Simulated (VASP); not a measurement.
# CmP: results and run times by method

The system is a crystal of composition CmP. A run at the r²SCAN level (2 atoms, 6×6×6 k mesh) finished in 5.9 min in VASP, with 1 MPI rank on an Intel Xeon.

Cell: 2 atoms, space group F-43m, edges of 4.517 Å, angles of 60°, 32.58 Å³ per atom. Single points with populations, run with VASP 6.6.1. Settings: a 6×6×6 k mesh; spin-polarised. Each one ran with 1 MPI rank on an Intel Xeon.

| Method | Basis | Gap (eV) | Pressure (GPa) | Net moment (μB) | Wall time |
| --- | --- | --- | --- | --- | --- |
| PBE | PAW (Cm, P), 500 eV | 1.03 | −0.4 | 7.00 | 75 s |
| r²SCAN | PAW (Cm, P), 800 eV | 1.30 | −0.3 | 7.00 | 5.9 min |

No cost ratio is given, since the runs differ in settings. The time of r²SCAN includes a first step with PBE, which took 2.4 min.

Each step of the r²SCAN run was launched with `mpirun -np 1 vasp_std > vasp.out`.

Each time is the wall time of a single run on a host shared with other jobs, which makes it rough. Gaps are read on the k mesh, which can miss the band edges. Some runs may not have reached the lowest state. Results belong to these settings; their convergence is not shown here.
